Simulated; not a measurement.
# The cost of calculations on C5H7BS

C5H7BS (SMILES Bc1ccsc1C) has 14 atoms, and is taken here as neutral and with spin multiplicity 1. A run at the CCSD(T)/def2-SVP level (137 basis functions) took 13 s, on 2 threads of an Intel Xeon 6975P-C (Granite Rapids).

Neighbour distances include: C–S 1.73 to 1.74 Å, C–C 1.36 to 1.50 Å, B–C 1.53 Å, C–H 1.09 to 1.10 Å. Single points, computed with an electronic-structure code. Hardware for each run: 2 threads of an Intel Xeon 6975P-C (Granite Rapids).
- MP2 (def2-TZVPP, 326 functions; 11 frozen orbitals): 9.9 s; energy −616.77902 hartree, correlation energy −1.08349 hartree
- CCSD(T) (def2-SVP, 137 functions; 11 frozen orbitals): 13 s; energy −616.29544 hartree, correlation energy −0.97780 hartree

No cost ratio is given, since the runs differ in settings.

Another geometry was used too. Neighbour distances include: C–S 1.73 Å, C–C 1.35 to 1.49 Å, B–C 1.53 Å, C–H 1.07 to 1.09 Å. Single point, computed with an electronic-structure code. Settings: def2-SVP (137 functions); no search from other starts. r²SCAN-D4 took 1.6 s on 2 threads of an Intel Xeon 6975P-C (Granite Rapids). Result: energy −617.31780 hartree, HOMO–LUMO gap 3.62 eV.

The CCSD(T)/def2-SVP run was launched with `dft run input.yaml --threads 2 --pin off --max-ram 5220MiB --events-out events.jsonl --progress --plain --runs-dir runs`.

Times are wall-clock times, each measured once on a shared host, where other jobs can slow it. The program was a development build of December 2026, and later builds may differ in speed. Unless noted, its times include a search for a lower state from other starts. Results belong to these settings; their convergence is not shown here.
